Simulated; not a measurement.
# C6H14O: results and run times by method

C6H14O (SMILES CCOC(C)(C)C) has 21 atoms, and is taken here as neutral and with spin multiplicity 3, which need not be its ground state. A run at the B3LYP-D4/def2-TZVP level (301 basis functions) finished in 21 s, on 4 threads of an Arm Neoverse V2.

Neighbour distances: C–O 1.42 to 1.44 Å, C–C 1.52 to 1.53 Å, C–H 1.09 to 1.10 Å. Single point with forces, run with an electronic-structure code. Settings: def2-TZVP (301 functions); unrestricted. B3LYP-D4 took 21 s on 4 threads of an Arm Neoverse V2. Result: energy −312.18598 hartree, dipole 0.85 D.

Another geometry was used too. Neighbour distances: C–O 1.41 to 1.43 Å, C–C 1.51 to 1.52 Å, C–H 1.09 to 1.10 Å. Single point with forces, run with an electronic-structure code. Settings: def2-mTZVPP (208 functions); unrestricted. B97M-V took 64 s on 2 threads of an AMD EPYC 7R13 (Zen 3). Result: energy −312.08420 hartree, dipole 1.72 D.

The B3LYP-D4/def2-TZVP run was launched with `dft run input.yaml --threads 4 --pin off --max-ram 11264MiB --backend cpu --events-out ev --progress --plain --runs-dir out`.

Each time is the wall time of a single run on a host shared with other jobs, which makes it rough. The times of the program are those of a development build of December 2026. Unless noted, its times include a search for a lower state from other starts. Results belong to these settings; their convergence is not shown here.
